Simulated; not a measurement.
# How long does CCSD(T) take for Si2NH6?

Si2NH6 has 9 atoms, and is taken here with a charge of −1 and with spin multiplicity 1. A run at the CCSD(T)/def2-TZVP level (141 basis functions) took 26 s, on 1 thread of an Arm Neoverse V1.

Neighbour distances: Si–N 1.70 to 1.88 Å, Si–H 1.51 to 1.56 Å, N–H 1.01 Å. Single points, run with an electronic-structure code. Settings: def2-TZVP (141 functions). Each run used 1 thread of an Arm Neoverse V1.
- PBE: 3.6 s; energy −637.03613 hartree
- HF: 1.8 s; energy −635.85879 hartree
- B3LYP: 4.2 s; energy −637.46744 hartree
- ωB97M-V: 17 s; energy −637.33794 hartree
- MP2 (11 frozen orbitals): 2.7 s; energy −636.32134 hartree, correlation energy −0.46255 hartree
- CCSD(T) (11 frozen orbitals): 26 s; energy −636.39056 hartree, correlation energy −0.53176 hartree

At the same numerical settings on the same kind of machine, ωB97M-V took about 4.6 times as long as PBE, and MP2 about 0.75 times. A ratio under one can come from fewer iterations or a quieter host. No ratio to PBE is drawn for CCSD(T), since the runs differ in settings. MP2 gives 87 % of the correlation energy of CCSD(T).

The CCSD(T) run was launched with `dft run molecule.yaml --threads 1 --pin off --max-ram 3480MiB --events-out events.jsonl --progress --plain --runs-dir runs`.

Times are wall-clock times, each measured once on a shared host, where other jobs can slow it. The program was a development build of December 2026, and later builds may differ in speed. Unless noted, its times include a search for a lower state from other starts. Results belong to these settings; their convergence is not shown here.
